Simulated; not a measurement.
# What HF and r²SCAN cost for CH6AlNSi

CH6AlNSi (SMILES C[SiH]=[N][AlH2]) has 10 atoms, and is taken here as neutral and with spin multiplicity 1. A run at the r²SCAN-D4/def2-SVP level (94 basis functions) needed 2.6 s, on 2 threads of an Intel Xeon at 2.5 GHz (Skylake/Cascade Lake). Every run below took under ten seconds.

Neighbour distances include: Si–N 1.62 Å, Si–C 1.90 Å, Al–N 1.78 Å, Si–H 1.46 Å. Single points, computed with an electronic-structure code. Each one ran with 2 threads of an Intel Xeon at 2.5 GHz (Skylake/Cascade Lake).

| Method | Basis | Energy (hartree) | HOMO–LUMO gap (eV) | Wall time | Notes |
| --- | --- | --- | --- | --- | --- |
| r²SCAN-D4 | def2-SVP (94 functions) | −628.03171 | 3.04 | 2.6 s | no search from other starts |
| HF | STO-3G (34 functions) | −619.19328 | – | 0.41 s |  |

No cost ratio is given, since the runs differ in settings.

The r²SCAN-D4/def2-SVP run was launched with `dft run input.yaml --threads 2 --pin off --max-ram 4350MiB --events-out events.jsonl --progress --plain --runs-dir runs`.

Times are wall-clock times, each measured once on a host shared with other jobs, which makes it rough. The times of the program are those of a development build of December 2026. Unless noted, its times include a search for a lower state from other starts. The results hold for the settings shown, and need not be converged.
